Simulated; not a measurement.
# Timings for C3H5F2NO: r²SCAN, CCSD(T) and more

C3H5F2NO (SMILES O=CNCC(F)F) has 12 atoms, and is taken here as neutral and with spin multiplicity 1. A run at the CCSD(T)/def2-SVP level (123 basis functions) needed 19 s, on 2 threads of an Intel Xeon. Every run below took under a minute.

Neighbour distances include: C–F 1.36 to 1.37 Å, C–O 1.21 Å, C–N 1.37 to 1.44 Å, C–C 1.52 Å. Single points, run with an electronic-structure code. Each run used 2 threads of an Intel Xeon.

| Method | Basis | Energy (hartree) | Correlation energy (hartree) | Wall time | Notes |
| --- | --- | --- | --- | --- | --- |
| MP2 | def2-TZVPP (287 functions) | −446.32682 | −1.42137 | 11 s | 7 frozen orbitals |
| CCSD(T) | def2-SVP (123 functions) | −445.55501 | −1.18419 | 19 s | 7 frozen orbitals |

No ratio is drawn from the two times, since the runs differ in settings.

Another geometry was used too. Neighbour distances include: C–F 1.35 to 1.36 Å, C–O 1.20 Å, C–N 1.35 to 1.44 Å, C–C 1.53 Å. Single point, computed with an electronic-structure code. Settings: def2-SVP (123 functions); no search from other starts. r²SCAN-D4 took 2.1 s on 2 threads of an Intel Xeon. Result: energy −446.44212 hartree.

The CCSD(T)/def2-SVP run was launched with `dft run input.yaml --threads 2 --pin off --max-ram 4350MiB --events-out events.jsonl --progress --plain --runs-dir runs`.

Times are wall-clock times, each measured once on a shared host, where other jobs can slow it. The times of the program are those of a development build of December 2026. Unless noted, its times include a search for a lower state from other starts. The results hold for the settings shown, and need not be converged.
